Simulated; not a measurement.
# C24F: results and run times by method

The system is a supercell of composition C24F. A run at the HSE06 level (25 atoms, 1×1×1 shifted k mesh) took 7.6 s, on one NVIDIA H100 GPU and 4 threads of an AMD EPYC 7R13 (Zen 3). Every run below took under ten seconds.

Cell: 25 atoms, edges of 5.026, 5.026 and 7.539 Å, angles of 60°, 5.39 Å³ per atom. Single points with forces, populations and analysis of states, run with an electronic-structure code. Settings: a 1×1×1 shifted k mesh; spin-polarised; symmetry off.
- r²SCAN (plane waves to 500 eV with PAW): 8.7 s on 4 threads of an AMD EPYC 7R13 (Zen 3); gap 2.33 eV, largest force 0.410 eV/Å, net moment 1.00 μB
- HSE06 (plane waves to 420 eV with PAW): 7.6 s on one NVIDIA H100 GPU and 4 threads of an AMD EPYC 7R13 (Zen 3); gap 3.22 eV, largest force 0.695 eV/Å, net moment 1.00 μB

No ratio is drawn from the two times, since the runs differ in hardware and settings. At one k point in this cell, the results of HSE06 may be off.

The HSE06 run was launched with `dft run in.yaml --threads 4 --pin off --max-ram 42750MiB --runs-dir r --events-out ev --progress --plain --backend cuda --devices 0, --max-vram 37GiB`.

Times are wall-clock times, each measured once on a host shared with other jobs, which makes it rough. Other jobs may have used the GPU too. The program was a development build of December 2026, and later builds may differ in speed. With spin, its times can include a search for a lower state. Gaps lie between the cell's highest filled and lowest empty level on the k mesh. The 1×1×1 mesh is coarse, and a denser one would cost more. The results hold for the settings shown, and need not be converged.
